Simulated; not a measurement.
The cost of calculations on TbGdRhAu

The system is an interface cell of composition TbGdRhAu. A run at the r²SCAN level (4 atoms, 5×4×4 shifted k mesh) needed 13 min, on 1 thread of an Intel Xeon Platinum 8488C (Sapphire Rapids), building on an earlier run.

Cell: 4 atoms, edges of 3.501, 4.866 and 5.248 Å, angles of 88.5°, 88.1° and 90.5°. Single points with forces, stress and fields on a grid, run with an electronic-structure code. Settings: a 5×4×4 shifted k mesh; spin-polarised.

Method  Basis        Gap (eV)  Net moment (μB)  Wall time  Hardware                                               Notes
PBE     PAW, 420 eV  none      1.19             2.7 min    1 thread, Arm Neoverse V1
r²SCAN  PAW, 500 eV  none      13.42            13 min     1 thread, Intel Xeon Platinum 8488C (Sapphire Rapids)  started from an earlier run; also DOS, Bader charges and populations

No ratio is drawn from the two times, since the runs differ in hardware and settings.

The r²SCAN run was launched with:
    dft run input.yaml --threads 1 --pin off --max-ram 2560MiB --backend cpu --events-out ev --progress --plain --runs-dir out

Each time is the wall time of a single run on a shared host, where other jobs can slow it. The times of the program are those of a development build of December 2026. With spin, its times can include a search for a lower state. Some runs may not have reached the lowest state. Results belong to these settings; their convergence is not shown here.
